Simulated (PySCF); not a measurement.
CH2AlCl2 at 5 levels of theory: results, times and hardware

CH2AlCl2 (SMILES [CH2-][Al]([Cl])[Cl]) has 6 atoms, and is taken here with a charge of −1 and with spin multiplicity 1. A run at the B3LYP-D3(BJ)/ma-def2-TZVP level (170 basis functions) needed 3.7 s in PySCF, on 1 thread of an Arm Neoverse V2.

Neighbour distances: Al–Cl 2.19 Å, Al–C 1.81 Å, C–H 1.10 Å. Single points, computed with PySCF 2.14.0 (with in-house routines). Settings: ma-def2-TZVP (170 functions); density fitting. Each one ran with 1 thread of an Arm Neoverse V2.

Method        Energy (hartree)  HOMO–LUMO gap (eV)  Wall time
BP86-D3(BJ)   −1202.47232       2.13                7.7 s
OPBE          −1202.23507       1.87                8.4 s
B3LYP-D3(BJ)  −1202.41807       2.94                3.7 s
HSE06         −1201.93927       2.67                9.8 s
LC-ωPBE       −1201.98618       6.58                7.9 s

At the same numerical settings on the same kind of machine, HSE06 took about 1.3 times as long as BP86-D3(BJ). The highest filled level lies above zero in at least one run, where the extra charge is then held only by the finite basis.

Each time is the wall time of a single run on a shared host, where other jobs can slow it. Results belong to these settings; their convergence is not shown here.
